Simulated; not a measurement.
The cost of calculations on C3H4O2

C3H4O2 (SMILES C=C(O)C=O) has 9 atoms, and is taken here as neutral and with spin multiplicity 1. A geometry optimisation at the B2PLYP/def2-TZVPP level (211 basis functions) finished in 84 s, on 4 threads of an Arm Neoverse V2. Every run below took under five minutes.

Neighbour distances at the start: C–O 1.21 to 1.36 Å, C–C 1.35 to 1.49 Å, O–H 0.98 Å, C–H 1.10 to 1.14 Å. Geometry optimisations, computed with an electronic-structure code.

Method     Basis                       Energy (hartree)  Dipole (D)  Wall time  Hardware                                        Notes
PBE-D4     def2-SVP (90 functions)     −266.63661        1.93        1.7 s      4 threads, Intel Xeon 6975P-C (Granite Rapids)
r²SCAN-D4  def2-TZVPP (211 functions)  −267.10282        2.01        16 s       4 threads, Intel Xeon 6975P-C (Granite Rapids)
HF         6-31G* (83 functions)       −265.61009        2.12        2.7 s      4 threads, Intel Xeon 6975P-C (Granite Rapids)
B3LYP-D4   def2-TZVPP (211 functions)  −267.25805        2.02        12 s       4 threads, Intel Xeon 6975P-C (Granite Rapids)
PBE0-D4    def2-TZVPP (211 functions)  −266.94627        2.04        16 s       4 threads, Arm Neoverse V2
B2PLYP     def2-TZVPP (211 functions)  −267.04486        –           84 s       4 threads, Arm Neoverse V2                      5 frozen orbitals

No ratio to PBE-D4/def2-SVP is drawn for the higher levels, since the runs differ in hardware or settings.

The B2PLYP/def2-TZVPP run was launched with:
    dft run input.yaml --threads 4 --pin off --max-ram 10240MiB --backend cpu --events-out ev --progress --plain --runs-dir out

Times are wall-clock times, each measured once on a host shared with other jobs, which makes it rough. The times of the program are those of a development build of December 2026. Unless noted, its times include a search for a lower state from other starts. The results hold for the settings shown, and need not be converged.
